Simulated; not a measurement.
What LDA and CCSD(T) cost for C2H5ClGeO

C2H5ClGeO (SMILES Cl[C]1([GeH3])CO1) has 10 atoms, and is taken here as neutral and with spin multiplicity 1. A run at the CCSD(T)/def2-TZVPP level (253 basis functions) took 3.7 min, on 4 threads of an Arm Neoverse V1.

Neighbour distances include: Ge–C 1.97 Å, C–Cl 1.77 Å, C–O 1.40 to 1.42 Å, C–C 1.46 Å. Single points, computed with an electronic-structure code. Each one ran with 4 threads of an Arm Neoverse V1.

Method      Basis                       Energy (hartree)  Correlation energy (hartree)  HOMO–LUMO gap (eV)  Dipole (D)  Wall time  Notes
LDA         def2-TZVPP (253 functions)  −2685.75203       –                             5.82                –           1.4 s
BLYP-D4     def2-TZVPP (253 functions)  −2691.68206       –                             5.88                –           2.4 s
B97M-V      def2-TZVPP (253 functions)  −2691.14043       –                             6.54                –           11 s
r²SCAN-D4   def2-TZVPP (253 functions)  −2691.54515       –                             6.44                2.07        5.5 s      also forces
HSE06-D4    def2-TZVPP (253 functions)  −2691.06925       –                             7.49                –           4.2 s
PBE0-D4     def2-TZVPP (253 functions)  −2691.08494       –                             8.27                –           3.6 s
r²SCANh-D4  def2-TZVPP (253 functions)  −2691.52673       –                             7.32                –           6.5 s
B2PLYP      def2-TZVPP (253 functions)  −2691.04286       –                             –                   –           6.5 s      17 frozen orbitals
MP2         def2-QZVPP (480 functions)  −2689.78451       −1.34003                      –                   –           27 s       17 frozen orbitals
RPA@PBE     def2-TZVPP (253 functions)  −2689.92885       −1.62222                      –                   –           6.0 s      17 frozen orbitals
CCSD(T)     def2-TZVPP (253 functions)  −2689.47903       −1.09634                      –                   –           3.7 min    17 frozen orbitals

On like hardware and at like settings, B2PLYP/def2-TZVPP took about 4.5 times as long as LDA/def2-TZVPP, RPA@PBE/def2-TZVPP about 4.1 times and CCSD(T)/def2-TZVPP about 150 times. No ratio to LDA/def2-TZVPP is drawn for r²SCAN-D4/def2-TZVPP or MP2/def2-QZVPP, since the runs differ in settings.

The CCSD(T)/def2-TZVPP run was launched with:
    dft run in.yaml --threads 4 --pin off --events-out ev --progress --plain --max-ram 10444MiB

Times are wall-clock times, each measured once on a shared host, where other jobs can slow it. The program was a development build of December 2026, and later builds may differ in speed. Unless noted, its times include a search for a lower state from other starts. Results belong to these settings; their convergence is not shown here.
